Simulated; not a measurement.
# What PBE and CCSD(T) cost for CH2As

CH2As has 4 atoms, and is taken here as neutral and with spin multiplicity 6, which need not be its ground state. A run at the CCSD(T)/def2-QZVPP level (206 basis functions) needed 4.7 min, on 1 thread of an Arm Neoverse V2. Every run below took under five minutes.

Neighbour distances: C–As 2.11 Å, As–H 1.52 Å. Single points, computed with an electronic-structure code.

| Method | Basis | Energy (hartree) | Correlation energy (hartree) | Wall time | Hardware | Notes |
| --- | --- | --- | --- | --- | --- | --- |
| BLYP | def2-QZVPP (206 functions) | −2274.87222 | – | 3.7 s | 1 thread, Arm Neoverse V2 | unrestricted |
| PBE | def2-QZVPP (206 functions) | −2274.45308 | – | 3.8 s | 1 thread, Arm Neoverse V2 | unrestricted |
| B97M-V | def2-QZVPP (206 functions) | −2274.43315 | – | 17 s | 1 thread, Arm Neoverse V2 | unrestricted |
| r²SCAN | def2-QZVPP (206 functions) | −2274.82287 | – | 8.5 s | 1 thread, Arm Neoverse V2 | unrestricted |
| HF | def2-QZVPP (206 functions) | −2272.98277 | – | 4.6 s | 1 thread, Arm Neoverse V2 | unrestricted |
| B3LYP | def2-QZVPP (206 functions) | −2274.88239 | – | 6.0 s | 1 thread, Arm Neoverse V2 | unrestricted |
| PBE0 | def2-QZVPP (206 functions) | −2274.52232 | – | 7.0 s | 1 thread, Arm Neoverse V2 | unrestricted |
| ωB97M-V | def2-QZVPP (206 functions) | −2274.68328 | – | 17 s | 1 thread, Arm Neoverse V2 | unrestricted |
| B2PLYP | def2-QZVPP (206 functions) | −2274.38702 | – | 12 s | 1 thread, Arm Neoverse V2 | 15 frozen orbitals; unrestricted |
| CCSD(T) | def2-TZVPP (107 functions) | −2273.16814 | −0.24273 | 12 s | 1 × NVIDIA H100 + 2 threads, AMD EPYC 7R13 (Zen 3) | 15 frozen orbitals; restricted open-shell |
| CCSD(T) | def2-QZVPP (206 functions) | −2273.22884 | −0.25610 | 4.7 min | 1 thread, Arm Neoverse V2 | 15 frozen orbitals; restricted open-shell |

No ratio to PBE/def2-QZVPP is drawn for the higher levels, because of different hardware or settings or searches for a lower state.

The CCSD(T)/def2-QZVPP run was launched with `dft run in.yaml --threads 1 --pin off --events-out ev --progress --plain --max-ram 2393MiB`.

Each time is the wall time of a single run on a shared host, where other jobs can slow it. Other jobs may have used the GPU too. The times of the program are those of a development build of December 2026. Unless noted, its times include a search for a lower state from other starts. The results hold for the settings shown, and need not be converged.
